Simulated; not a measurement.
Timings for CHBeFO: r²SCAN and PBE0

CHBeFO (SMILES [F][Be-]1[CH+][O]1) has 5 atoms, and is taken here as neutral and with spin multiplicity 3, which need not be its ground state. A run at the PBE0/def2-TZVPD level (148 basis functions) finished in 5.1 s, on 1 thread of an Arm Neoverse V2. Every run below took under ten seconds.

Neighbour distances include: C–O 1.28 Å, Be–F 1.40 Å, Be–O 1.68 Å, Be–C 1.66 Å. Single point, run with an electronic-structure code. Settings: def2-TZVPD (148 functions); unrestricted. PBE0 took 5.1 s on 1 thread of an Arm Neoverse V2. Result: energy −228.33803 hartree.

Another geometry was used too. Neighbour distances include: C–O 1.25 Å, Be–F 1.39 Å, Be–O 1.65 Å, Be–C 1.65 Å. Single point, computed with an electronic-structure code. Settings: def2-SVP (56 functions); unrestricted; no search from other starts. r²SCAN-D4 took 1.8 s on 1 thread of an Arm Neoverse V2. Result: energy −228.19067 hartree.

The PBE0/def2-TZVPD run was launched with:
    dft run input.yaml --threads 1 --pin off --max-ram 2610MiB --events-out events.jsonl --progress --plain --runs-dir runs

Each time is the wall time of a single run on a shared host, where other jobs can slow it. The program was a development build of December 2026, and later builds may differ in speed. Unless noted, its times include a search for a lower state from other starts. The results hold for the settings shown, and need not be converged.
